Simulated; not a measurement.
# The cost of calculations on Ga63O95Cl

The system is a supercell of composition Ga63O95Cl with a charge of −2 per cell. A run at the HSE06 level (159 atoms, 1×1×1 k mesh) needed 29 s, on one NVIDIA H100 GPU and 4 threads of an AMD EPYC 7R13 (Zen 3), building on an earlier run. Every run below took under a minute.

Cell: 159 atoms, edges of 12.456, 12.333 and 11.754 Å, angles of 90°, 103.7° and 90°, 11.03 Å³ per atom. Single points with forces, run with an electronic-structure code. Settings: a 1×1×1 k mesh; no spin polarisation. Hardware for each run: one NVIDIA H100 GPU and 4 threads of an AMD EPYC 7R13 (Zen 3).
- PBE (plane waves to 420 eV with PAW (an earlier set); started from an earlier run): 2.5 s; gap 1.40 eV, largest force 0.015 eV/Å
- r²SCAN (plane waves to 500 eV with PAW (an earlier set)): 3.7 s; gap 1.97 eV, largest force 0.394 eV/Å
- HSE06 (plane waves to 420 eV with PAW (an earlier set); started from an earlier run; also populations and analysis of states): 29 s; gap 3.08 eV, largest force 0.514 eV/Å

No ratio to PBE is drawn for r²SCAN or HSE06, since the runs differ in settings. The gap is 1.68 eV wider with HSE06 than with PBE.

Each time is the wall time of a single run on a host shared with other jobs, which makes it rough. Other jobs may have used the GPU too. The times of the program are those of a development build of December 2026. Gaps lie between the cell's highest filled and lowest empty level on the k mesh. The results hold for the settings shown, and need not be converged.
